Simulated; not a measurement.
# The cost of calculations on RbLiO

The system is a crystal of composition RbLiO. A relaxation of cell and atoms at the r²SCAN level (12 atoms, 4×8×4 k mesh) took 3.8 min, on 1 thread of an Arm Neoverse V1. Every run below took under five minutes.

Starting cell: 12 atoms, space group Pnma, edges of 6.528, 3.503 and 8.860 Å, angles of 90°, 16.88 Å³ per atom. Relaxations of cell and atoms, computed with an electronic-structure code. Settings: a 4×8×4 k mesh; no spin polarisation.
- PBE (plane waves to 420 eV with PAW): 3.2 min on 1 thread of an Arm Neoverse V2; relaxed volume 17.74 Å³/atom, gap 2.27 eV
- r²SCAN (plane waves to 500 eV with PAW): 3.8 min on 1 thread of an Arm Neoverse V1; relaxed volume 16.88 Å³/atom, gap 3.00 eV

No ratio is drawn from the two times, since the runs differ in hardware and settings.

The r²SCAN run was launched with `dft run input.yaml --threads 1 --pin off --max-ram 2560MiB --backend cpu --events-out ev --progress --plain --runs-dir out`.

Each time is the wall time of a single run on a host shared with other jobs, which makes it rough. The program was a development build of December 2026, and later builds may differ in speed. Gaps are read on the k mesh, which can miss the band edges. The results hold for the settings shown, and need not be converged.
